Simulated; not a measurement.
How long does r²SCAN take for Ca16HF31?

The system is a supercell of composition Ca16HF31. A run at the r²SCAN level (48 atoms, 3×3×3 k mesh) needed 1.7 min, on 4 threads of an Intel Xeon Platinum 8488C (Sapphire Rapids). Every run below took under five minutes.

Starting cell: 48 atoms, edges of 9.836 Å, angles of 105.9°, 137.5° and 89.4°, 12.31 Å³ per atom. Relaxation of the atoms, computed with an electronic-structure code. Further output: populations and field gradients. Settings: plane waves to 420 eV with PAW; a 3×3×3 k mesh; no spin polarisation. PBE took 1.8 min on 4 threads of an Intel Xeon Platinum 8488C (Sapphire Rapids). Result: gap 5.82 eV.

Cell: 48 atoms, edges of 9.836 Å, angles of 105.9°, 137.5° and 89.4°, 12.31 Å³ per atom. Its atoms' positions may differ from those above. Single point with forces, stress, populations and field gradients, run with an electronic-structure code. Settings: plane waves to 500 eV with PAW; a 3×3×3 k mesh; no spin polarisation. r²SCAN took 1.7 min on 4 threads of an Intel Xeon Platinum 8488C (Sapphire Rapids). Result: gap 6.45 eV, pressure −0.2 GPa, largest force 0.064 eV/Å.

The r²SCAN run was launched with:
    dft run input.yaml --threads 4 --pin off --max-ram 8192MiB --backend cpu --events-out ev --progress --plain --runs-dir out

Each time is the wall time of a single run on a shared host, where other jobs can slow it. The program was a development build of December 2026, and later builds may differ in speed. Gaps lie between the cell's highest filled and lowest empty level on the k mesh. The results hold for the settings shown, and need not be converged.
